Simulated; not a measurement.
# What PBEsol and HSE06 cost for Ga31SiSb32

The system is a supercell of composition Ga31SiSb32 with a charge of −1 per cell. A run at the HSE06 level (64 atoms, 1×1×1 shifted k mesh) needed 82 s, on one NVIDIA GB300 GPU and 8 threads of an Arm Neoverse V2. Every run below took under five minutes.

Cell: 64 atoms, edges of 12.227 Å, angles of 90°, 28.56 Å³ per atom. Single point with forces, populations and analysis of states, run with an electronic-structure code. Settings: plane waves to 420 eV with PAW; a 1×1×1 shifted k mesh; no spin polarisation; symmetry off. HSE06 took 82 s on one NVIDIA GB300 GPU and 8 threads of an Arm Neoverse V2. Result: largest force 0.073 eV/Å.

At one k point in this cell, the results of HSE06 may be off.

Starting cell: 64 atoms, edges of 12.227 Å, angles of 90°, 28.56 Å³ per atom. Its atoms' positions may differ from those above. Relaxation of the atoms, computed with an electronic-structure code. Further output: populations. Settings: plane waves to 420 eV with PAW; a 1×1×1 shifted k mesh; no spin polarisation; symmetry off. PBEsol took 8.3 s on one NVIDIA GB300 GPU and 8 threads of an Arm Neoverse V2. Result: gap 0.52 eV.

The HSE06 run was launched with `dft run in.yaml --threads 8 --pin off --max-ram 118750MiB --runs-dir r --events-out ev --progress --plain --backend cuda --devices 0,`.

Times are wall-clock times, each measured once on a host shared with other jobs, which makes it rough. Other jobs may have used the GPU too. The times of the program are those of a development build of December 2026. Gaps lie between the cell's highest filled and lowest empty level on the k mesh. The results hold for the settings shown, and need not be converged.
